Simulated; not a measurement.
# Timings for C4H7NSi: r²SCAN, CCSD(T) and more

C4H7NSi (SMILES C=C1C=N[SiH2]C1) has 13 atoms, and is taken here as neutral and with spin multiplicity 1. A run at the CCSD(T)/def2-SVP level (123 basis functions) took 21 s, on 2 threads of an Intel Xeon at 2.7 GHz. Every run below took under a minute.

Neighbour distances include: Si–N 1.78 Å, Si–C 1.91 Å, C–N 1.28 Å, C–C 1.35 to 1.52 Å. Single points, run with an electronic-structure code. Each one ran with 2 threads of an Intel Xeon at 2.7 GHz.

| Method | Basis | Energy (hartree) | Correlation energy (hartree) | Wall time | Notes |
| --- | --- | --- | --- | --- | --- |
| MP2 | def2-TZVPP (295 functions) | −499.96365 | −0.95895 | 13 s | 10 frozen orbitals |
| CCSD(T) | def2-SVP (123 functions) | −499.53660 | −0.87293 | 21 s | 10 frozen orbitals |

No cost ratio is given, since the runs differ in settings.

Another geometry was used too. Neighbour distances include: Si–N 1.75 Å, Si–C 1.92 Å, C–N 1.27 Å, C–C 1.33 to 1.50 Å. Single point, run with an electronic-structure code. Settings: def2-SVP (123 functions); no search from other starts. r²SCAN-D4 took 2.4 s on 2 threads of an Intel Xeon at 2.7 GHz. Result: energy −500.45843 hartree.

The CCSD(T)/def2-SVP run was launched with `dft run input.yaml --threads 2 --pin off --max-ram 4350MiB --events-out events.jsonl --progress --plain --runs-dir runs`.

Times are wall-clock times, each measured once on a shared host, where other jobs can slow it. The times of the program are those of a development build of December 2026. Unless noted, its times include a search for a lower state from other starts. The results hold for the settings shown, and need not be converged.
